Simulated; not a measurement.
# Timings for SnGe7: r²SCAN and HSE06

The system is an interface cell of composition SnGe7. A run at the HSE06 level (8 atoms, 4×4×1 k mesh) needed 38 s, on 7 threads of an Arm Neoverse V2. Every run below took under a minute.

Cell: 8 atoms, edges of 4.624, 4.624 and 9.837 Å, angles of 90°. Single points with forces, populations and analysis of states, computed with an electronic-structure code. Settings: a 4×4×1 k mesh; no spin polarisation. Each run used 7 threads of an Arm Neoverse V2.

| Method | Basis | Gap (eV) | Largest force (eV/Å) | Wall time |
| --- | --- | --- | --- | --- |
| r²SCAN | PAW, 500 eV | none | 0.129 | 3.7 s |
| HSE06 | PAW, 420 eV | none | 0.132 | 38 s |

No ratio is drawn from the two times, since the runs differ in settings.

The HSE06 run was launched with `dft run in.yaml --threads 7 --pin off --max-ram 13300MiB --runs-dir r --events-out ev --progress --plain`.

Each time is the wall time of a single run on a host shared with other jobs, which makes it rough. The program was a development build of December 2026, and later builds may differ in speed. The 4×4×1 mesh is coarse, and a denser one would cost more. Results belong to these settings; their convergence is not shown here.
